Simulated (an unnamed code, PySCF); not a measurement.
# C5H8Si: results and run times by method

C5H8Si (SMILES C#CC1([SiH3])CC1) has 14 atoms, and is taken here as neutral and with spin multiplicity 1. A run at the CCSD(T)/def2-SVP level (128 basis functions) took 46 s in the unnamed code, on 2 threads of an Intel Xeon at 2.5 GHz (Skylake/Cascade Lake).

Neighbour distances: Si–C 1.89 Å, C–C 1.21 to 1.53 Å, Si–H 1.49 Å, C–H 1.07 to 1.09 Å. Single points, run with the unnamed code. Hardware for each run: 2 threads of an Intel Xeon at 2.5 GHz (Skylake/Cascade Lake).
- MP2 (def2-TZVPP, 309 functions; 10 frozen orbitals): 36 s; energy −483.84010 hartree, correlation energy −0.93084 hartree
- CCSD(T) (def2-SVP, 128 functions; 10 frozen orbitals): 46 s; energy −483.45257 hartree, correlation energy −0.85625 hartree

No ratio is drawn from the two times, since the runs differ in settings.

Another geometry was used too. Neighbour distances: Si–C 1.89 Å, C–C 1.20 to 1.51 Å, Si–H 1.46 to 1.47 Å, C–H 1.05 to 1.08 Å. NMR calculation with field gradients and fields on a grid, computed with PySCF 2.14.0 (with in-house routines). Settings: pcSseg-1 (149 functions); density fitting; PBE0. Result: mean C shielding 149.1 ppm, mean H shielding 29.66 ppm, HOMO–LUMO gap 7.87 eV.

Neighbour distances: Si–C 1.89 Å, C–C 1.20 to 1.51 Å, Si–H 1.46 to 1.47 Å, C–H 1.05 to 1.08 Å. Single point, computed with the unnamed code. Settings: def2-SVP (128 functions); no search from other starts. r²SCAN-D4 took 7.2 s on 2 threads of an Intel Xeon at 2.5 GHz (Skylake/Cascade Lake). Result: energy −484.34629 hartree, HOMO–LUMO gap 6.46 eV.

The CCSD(T)/def2-SVP run was launched with `dft run input.yaml --threads 2 --pin off --max-ram 5220MiB --events-out events.jsonl --progress --plain --runs-dir runs`.

Times are wall-clock times, each measured once on a shared host, where other jobs can slow it. The unnamed code was a development build of December 2026, and later builds may differ in speed. Unless noted, its times include a search for a lower state from other starts. The results hold for the settings shown, and need not be converged.
